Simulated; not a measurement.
# Timings for Al48N47S: PBE, HSE06 and more

The system is a supercell of composition Al48N47S. A run at the HSE06 level (96 atoms, 1×1×1 shifted k mesh) needed 43 s, on one NVIDIA H100 GPU and 4 threads of an AMD EPYC 7R13 (Zen 3), building on an earlier run.

Cell: 96 atoms, edges of 10.843, 10.843 and 10.036 Å, angles of 90°, 90° and 120°, 10.65 Å³ per atom. Single points with forces, computed with an electronic-structure code. Settings: spin-polarised; total moment held. Each one ran with one NVIDIA H100 GPU and 4 threads of an AMD EPYC 7R13 (Zen 3).

| Method | Basis | k mesh | Gap (eV) | Largest force (eV/Å) | Net moment (μB) | Wall time | Notes |
| --- | --- | --- | --- | --- | --- | --- | --- |
| PBE | PAW, 420 eV | 2×2×2 shifted | 0.16 | 0.197 | 1.00 | 18 s | started from an earlier run; also populations, field gradients and analysis of states |
| r²SCAN | PAW, 500 eV | 1×1×1 shifted | 0.91 | 0.175 | 1.00 | 4.1 s |  |
| HSE06 | PAW, 420 eV | 1×1×1 shifted | 1.23 | 0.143 | 1.00 | 43 s | started from an earlier run; also populations, field gradients and analysis of states |

No ratio to PBE is drawn for r²SCAN or HSE06, since the runs differ in settings.

Each time is the wall time of a single run on a host shared with other jobs, which makes it rough. Other jobs may have used the GPU too. The program was a development build of December 2026, and later builds may differ in speed. With spin, its times can include a search for a lower state. Gaps lie between the cell's highest filled and lowest empty level on the k mesh. The results hold for the settings shown, and need not be converged.
